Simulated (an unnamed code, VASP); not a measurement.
# Nb at 4 levels of theory: results, times and hardware

The system is a crystal of composition Nb. A run at the HSE06 level (2 atoms, 9×9×4 k mesh) finished in 10 s in the unnamed code, on 4 threads of an Intel Xeon Platinum 8488C (Sapphire Rapids).

Cell: 2 atoms, space group P6_3/mmc, edges of 2.833, 2.833 and 5.187 Å, angles of 90°, 90° and 120°, 18.03 Å³ per atom. Single points with forces and stress, run with the unnamed code. Settings: no spin polarisation.

| Method | Basis | k mesh | Gap (eV) | Pressure (GPa) | Wall time | Hardware |
| --- | --- | --- | --- | --- | --- | --- |
| PBEsol | PAW (an earlier set), 420 eV | 6×6×4 | none | −1.7 | 0.62 s | 2 threads, Intel Xeon at 2.3 GHz |
| r²SCAN | PAW (an earlier set), 500 eV | 18×18×10 | none | 5.1 | 4.3 s | 2 threads, Intel Xeon 6975P-C (Granite Rapids) |
| HSE06 | PAW (an earlier set), 420 eV | 9×9×4 | none | 3.3 | 10 s | 4 threads, Intel Xeon Platinum 8488C (Sapphire Rapids) |

No ratio to PBEsol is drawn for r²SCAN or HSE06, since the runs differ in hardware and settings.

Starting cell: 2 atoms, space group P6_3/mmc, edges of 2.942, 2.942 and 4.804 Å, angles of 90°, 90° and 120°, 18.00 Å³ per atom. Relaxations of cell and atoms, run with VASP 6.6.1. Settings: plane waves to 600 eV with PAW (Nb_sv); an 18×18×10 k mesh; no spin polarisation. Each one ran with 1 MPI rank on an Intel Xeon 6975P-C (Granite Rapids).

| Method | Relaxed volume (Å³/atom) | Gap (eV) |
| --- | --- | --- |
| PBE | 18.62 | none |
| r²SCAN | 18.54 | none |

The cell relaxes to 18.54 Å³ per atom with r²SCAN, against 18.62 with PBE.

The HSE06 run was launched with `dft run input.yaml --threads 4 --pin off --max-ram 10240MiB --backend cpu --events-out ev --progress --plain --runs-dir out`.

Each time is the wall time of a single run on a shared host, where other jobs can slow it. The times of the unnamed code are those of a development build of December 2026. Results belong to these settings; their convergence is not shown here.
